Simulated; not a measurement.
# Timings for GeSi2H5F: HF and r²SCAN

GeSi2H5F (SMILES F[SiH]([SiH3])[GeH]) has 9 atoms, and is taken here as neutral and with spin multiplicity 1. A run at the r²SCAN-D4/def2-SVP level (107 basis functions) took 2.1 s, on 2 threads of an Intel Xeon Platinum 8259CL (Cascade Lake). Every run below took under ten seconds.

Neighbour distances include: Ge–Si 2.41 Å, Si–Si 2.33 Å, Si–F 1.65 Å, Ge–H 1.62 Å. Single points, run with an electronic-structure code. Hardware for each run: 2 threads of an Intel Xeon Platinum 8259CL (Cascade Lake).

| Method | Basis | Energy (hartree) | HOMO–LUMO gap (eV) | Wall time | Notes |
| --- | --- | --- | --- | --- | --- |
| r²SCAN-D4 | def2-SVP (107 functions) | −2758.20595 | 1.82 | 2.1 s | no search from other starts |
| HF | STO-3G (46 functions) | −2723.86702 | – | 0.38 s |  |

No cost ratio is given, since the runs differ in settings.

The r²SCAN-D4/def2-SVP run was launched with `dft run input.yaml --threads 2 --pin off --max-ram 4350MiB --events-out events.jsonl --progress --plain --runs-dir runs`.

Times are wall-clock times, each measured once on a host shared with other jobs, which makes it rough. The times of the program are those of a development build of December 2026. Unless noted, its times include a search for a lower state from other starts. The results hold for the settings shown, and need not be converged.
